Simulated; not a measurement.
C3H2O2 at 11 levels of theory: results, times and hardware

C3H2O2 (SMILES C#C.O=C=O) has 7 atoms, and is taken here as neutral and with spin multiplicity 1. A run at the CCSD(T)/def2-TZVPPD level (225 basis functions) took 23 s, on 4 threads of an Intel Xeon 6975P-C (Granite Rapids). Every run below took under a minute.

Neighbour distances: C–O 1.16 Å, C–C 1.20 Å, C–H 1.07 Å. No bond of normal length joins C2H2 and CO2, which come within 3.30 Å. Single points, run with an electronic-structure code. Each run used 4 threads of an Intel Xeon 6975P-C (Granite Rapids).

Method     Basis                        Energy (hartree)  Correlation energy (hartree)  HOMO–LUMO gap (eV)  Wall time  Notes
BLYP-D4    def2-TZVPPD (225 functions)  −265.99665        –                             –                   0.90 s
PBE-D4     def2-TZVPPD (225 functions)  −265.73730        –                             –                   0.80 s
B97M-V     def2-TZVPPD (225 functions)  −265.99104        –                             –                   2.2 s
r²SCAN-D4  def2-TZVPPD (225 functions)  −265.89145        –                             –                   1.6 s
HF         STO-3G (27 functions)        −260.91848        –                             –                   0.10 s
B3LYP-D4   def2-TZVPPD (225 functions)  −266.04325        –                             –                   1.3 s
HSE06-D4   def2-TZVPPD (225 functions)  −265.71657        –                             –                   1.4 s
PBE0-D4    def2-TZVPPD (225 functions)  −265.72962        –                             8.60                1.2 s
B2PLYP     def2-TZVPPD (225 functions)  −265.84788        –                             –                   2.9 s      5 frozen orbitals
MP2        def2-QZVPPD (387 functions)  −265.55604        −0.97452                      –                   8.0 s      5 frozen orbitals
CCSD(T)    def2-TZVPPD (225 functions)  −265.53043        −0.95978                      –                   23 s       5 frozen orbitals

On like hardware and at like settings, PBE0-D4/def2-TZVPPD took about 0.53 times as long as B97M-V/def2-TZVPPD, B2PLYP/def2-TZVPPD about 1.3 times and CCSD(T)/def2-TZVPPD about 10 times. A ratio under one can come from fewer iterations or a quieter host. No ratio to B97M-V/def2-TZVPPD is drawn for MP2/def2-QZVPPD, since the runs differ in settings.

The CCSD(T)/def2-TZVPPD run was launched with:
    dft run in.yaml --threads 4 --pin off --events-out ev --progress --plain --max-ram 9574MiB

Times are wall-clock times, each measured once on a host shared with other jobs, which makes it rough. The times of the program are those of a development build of December 2026. Unless noted, its times include a search for a lower state from other starts. The results hold for the settings shown, and need not be converged.
